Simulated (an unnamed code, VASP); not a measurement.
# SrCd: results and run times by method

The system is a crystal of composition SrCd. A run at the HSE06 level (2 atoms, 6×6×6 k mesh) took 29 s in the unnamed code, on 2 threads of an Intel Xeon Platinum 8375C (Ice Lake).

Cell: 2 atoms, space group Pm-3m, edges of 4.063 Å, angles of 90°, 33.53 Å³ per atom. Single points with forces and stress, run with the unnamed code. Settings: no spin polarisation. Each run used 2 threads of an Intel Xeon Platinum 8375C (Ice Lake).

| Method | Basis | k mesh | Gap (eV) | Pressure (GPa) | Wall time | Notes |
| --- | --- | --- | --- | --- | --- | --- |
| PBE | PAW, 420 eV | 8×8×8 | none | 0.0 | 0.97 s |  |
| r²SCAN | PAW, 500 eV | 8×8×8 | none | −0.6 | 2.6 s | also populations and fields on a grid |
| HSE06 | PAW, 420 eV | 6×6×6 | none | 0.4 | 29 s | also populations and fields on a grid |

No ratio to PBE is drawn for r²SCAN or HSE06, since the runs differ in settings.

Starting cell: 2 atoms, space group Pm-3m, edges of 4.003 Å, angles of 90°, 32.07 Å³ per atom. Relaxations of cell and atoms, computed with VASP 6.6.1. Settings: plane waves to 600 eV with PAW (Cd, Sr_sv); a 12×12×12 k mesh; no spin polarisation.

| Method | Relaxed volume (Å³/atom) | Gap (eV) |
| --- | --- | --- |
| LDA | 29.67 | none |
| r²SCAN | 33.05 | none |

The cell relaxes to 33.05 Å³ per atom with r²SCAN, against 29.67 with LDA.

The HSE06 run was launched with `dft run input.yaml --threads 2 --pin off --max-ram 2662MiB --backend cpu --events-out ev --progress --plain --runs-dir out`.

Times are wall-clock times, each measured once on a host shared with other jobs, which makes it rough. The times of the unnamed code are those of a development build of December 2026. Results belong to these settings; their convergence is not shown here.
